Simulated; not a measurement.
What PBE and G₀W₀@PBE cost for Be2SeO

The system is a crystal of composition Be2SeO. A run at the G₀W₀@PBE level (4 atoms, 4×4×4 k mesh) finished in 3.3 min, on 2 threads of an Arm Neoverse V2. Every run below took under five minutes.

Cell: 4 atoms, space group P-4m2, edges of 3.229, 3.229 and 4.390 Å, angles of 90°, 11.45 Å³ per atom. Single points, run with an electronic-structure code. Settings: no spin polarisation.

Method      Basis        k mesh  Gap (eV)  Pressure (GPa)  Largest force (eV/Å)  Wall time  Hardware                    Notes
PBE         PAW, 420 eV  6×6×4   0.55      1.7             0.063                 1.6 s      4 threads, Arm Neoverse N1  also forces, stress and fields on a grid
r²SCAN      PAW, 500 eV  6×6×6   1.02      0.1             0.002                 4.2 s      2 threads, Arm Neoverse V1  also forces and stress
HSE06       PAW, 420 eV  4×4×4   1.44      −0.6            0.035                 16 s       4 threads, Arm Neoverse N1  also forces and stress
PBE0        PAW, 420 eV  6×6×4   2.13      −1.0            0.057                 64 s       2 threads, Arm Neoverse V1  also forces, stress and bands on a path
G₀W₀@HSE06  PAW, 420 eV  4×4×4   2.32      –               –                     1.7 min    2 threads, Arm Neoverse V2  172 empty bands; screening to 140 eV; contour deformation
G₀W₀@LDA    PAW, 420 eV  4×4×4   1.83      –               –                     47 s       2 threads, Arm Neoverse V2  172 empty bands; screening to 140 eV; contour deformation
G₀W₀@PBE    PAW, 420 eV  4×4×4   2.01      –               –                     3.3 min    2 threads, Arm Neoverse V2  316 empty bands; screening to 210 eV; contour deformation

No ratio to PBE is drawn for the higher levels, since the runs differ in hardware or settings. The gap is 1.58 eV wider with PBE0 than with PBE. The 2.32 eV of G₀W₀@HSE06 is a quasiparticle gap; its starting point has 1.44 eV.

Starting cell: 4 atoms, space group P-4m2, edges of 3.244, 3.244 and 4.408 Å, angles of 90°, 11.60 Å³ per atom. Relaxation of cell and atoms, computed with an electronic-structure code. Further output: fields on a grid. Settings: plane waves to 500 eV with PAW; an 8×8×6 k mesh; no spin polarisation. r²SCAN took 19 s on 2 threads of an Arm Neoverse V1. Result: relaxed volume 11.45 Å³/atom, gap 1.02 eV.

The G₀W₀@PBE run was launched with:
    dft run input.yaml --threads 2 --pin off --max-ram 3686MiB --backend cpu --events-out ev --progress --plain --runs-dir out

Times are wall-clock times, each measured once on a host shared with other jobs, which makes it rough. The times of the program are those of a development build of December 2026. Gaps are read on the k mesh, which can miss the band edges. Results belong to these settings; their convergence is not shown here.
